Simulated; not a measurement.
# The cost of calculations on VN

The system is a crystal of composition VN. A relaxation of cell and atoms at the r²SCAN+U level (6 atoms, 12×12×12 k mesh) finished in 17 min, on 1 thread of an Intel Xeon at 2.7 GHz.

Starting cell: 6 atoms, space group P-62m, edges of 4.998, 4.998 and 2.887 Å, angles of 90°, 90° and 120°, 10.41 Å³ per atom. Relaxation of cell and atoms, computed with an electronic-structure code. Further output: populations and fields on a grid. Settings: plane waves to 500 eV with PAW; a 12×12×12 k mesh; spin-polarised. r²SCAN+U (U = 3.25 eV on V) took 17 min on 1 thread of an Intel Xeon at 2.7 GHz. Result: relaxed volume 10.57 Å³/atom, no gap, net moment 6.00 μB.

Starting cell: 6 atoms, space group P-62m, edges of 4.857, 4.857 and 2.654 Å, angles of 90°, 90° and 120°, 9.03 Å³ per atom. Relaxation of cell and atoms, computed with an electronic-structure code. Settings: plane waves to 420 eV with PAW; a 12×12×14 k mesh; no spin polarisation. PBEsol took 58 s on 1 thread of an Intel Xeon 6975P-C (Granite Rapids). Result: relaxed volume 9.03 Å³/atom, no gap.

The r²SCAN+U run was launched with `dft run input.yaml --threads 1 --pin off --max-ram 2560MiB --backend cpu --events-out ev --progress --plain --runs-dir out`.

Each time is the wall time of a single run on a host shared with other jobs, which makes it rough. The program was a development build of December 2026, and later builds may differ in speed. With spin, its times can include a search for a lower state. Some runs may not have reached the lowest state. Results belong to these settings; their convergence is not shown here.
